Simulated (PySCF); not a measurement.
C4H8OSe at 2 levels of theory: results, times and hardware

C4H8OSe (SMILES C=C[Se]COC) has 14 atoms, and is taken here as neutral and with spin multiplicity 1. A TDDFT calculation at the PBE0/def2-SVPD level (208 basis functions) took 30 s in PySCF, on 1 thread of an Arm Neoverse V1.

Neighbour distances: C–Se 1.90 to 2.02 Å, C–O 1.37 to 1.41 Å, C–C 1.32 Å, C–H 1.08 to 1.10 Å. TDDFT calculations with polarisability, computed with PySCF 2.14.0 (with in-house routines). Settings: density fitting. Each one ran with 1 thread of an Arm Neoverse V1.

Method  Basis                      Lowest singlet excitation (eV)  HOMO–LUMO gap (eV)  Wall time  Notes
PBE0    def2-SVPD (208 functions)  4.31                            5.80                30 s       6 singlets and 2 triplets
X3LYP   cc-pVDZ (137 functions)    4.40                            5.72                16 s       6 singlets

No cost ratio is given, since the runs differ in settings.

Times are wall-clock times, each measured once on a shared host, where other jobs can slow it. The results hold for the settings shown, and need not be converged.
